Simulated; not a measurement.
# What PBEsol and HSE06 cost for ZrGa46O72

The system is a supercell of composition ZrGa46O72. A run at the HSE06 level (119 atoms, 1×1×1 shifted k mesh) took 2.1 min, on one NVIDIA GB300 GPU and 8 threads of an Arm Neoverse V2. Every run below took under five minutes.

Cell: 119 atoms, edges of 10.000, 10.000 and 13.448 Å, angles of 90°, 90° and 120°, 9.79 Å³ per atom. Single point with forces, populations and analysis of states, run with an electronic-structure code. Settings: plane waves to 420 eV with PAW; a 1×1×1 shifted k mesh; no spin polarisation; symmetry off. HSE06 took 2.1 min on one NVIDIA GB300 GPU and 8 threads of an Arm Neoverse V2. Result: gap 0.38 eV, largest force 0.236 eV/Å.

At one k point in this cell, the results of HSE06 may be off.

Starting cell: 119 atoms, edges of 10.000, 10.000 and 13.448 Å, angles of 90°, 90° and 120°, 9.79 Å³ per atom. Its atoms' positions may differ from those above. Relaxation of the atoms, run with an electronic-structure code. Further output: populations. Settings: plane waves to 420 eV with PAW; a 1×1×1 shifted k mesh; no spin polarisation; symmetry off. PBEsol took 18 s on one NVIDIA GB300 GPU and 8 threads of an Arm Neoverse V2. Result: gap 0.07 eV.

The HSE06 run was launched with `dft run in.yaml --threads 8 --pin off --max-ram 118750MiB --runs-dir r --events-out ev --progress --plain --backend cuda --devices 0,`.

Times are wall-clock times, each measured once on a shared host, where other jobs can slow it. Other jobs may have used the GPU too. The times of the program are those of a development build of December 2026. Gaps lie between the cell's highest filled and lowest empty level on the k mesh. The 1×1×1 mesh is coarse, and a denser one would cost more. Results belong to these settings; their convergence is not shown here.
